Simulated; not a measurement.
# The cost of calculations on Ga3As4

Ga3As4 has 7 atoms, and is taken here with a charge of +1 and with spin multiplicity 3, which need not be its ground state. A run at the PBE0-D4/def2-SVP level (224 basis functions) took 57 s, on 4 threads of an Intel Xeon at 2.5 GHz. Every run below took under a minute.

Neighbour distances: As–As 2.42 to 2.43 Å, Ga–As 2.71 to 2.85 Å, Ga–Ga 3.00 Å. Single points, computed with an electronic-structure code. Settings: def2-SVP (224 functions); unrestricted; no search from other starts. Hardware for each run: 4 threads of an Intel Xeon at 2.5 GHz.
- PBE-D4 (started from an earlier run): 15 s; energy −14713.98279 hartree
- r²SCAN-D4 (started from an earlier run): 51 s; energy −14716.11181 hartree
- PBE0-D4: 57 s; energy −14714.32005 hartree

No ratio to PBE-D4 is drawn for r²SCAN-D4 or PBE0-D4, because of different settings or a start from an earlier run.

The PBE0-D4 run was launched with `dft run in.yaml --threads 4 --pin off --events-out ev --progress --plain --max-ram 6963MiB`.

Times are wall-clock times, each measured once on a shared host, where other jobs can slow it. The times of the program are those of a development build of December 2026. The results hold for the settings shown, and need not be converged.
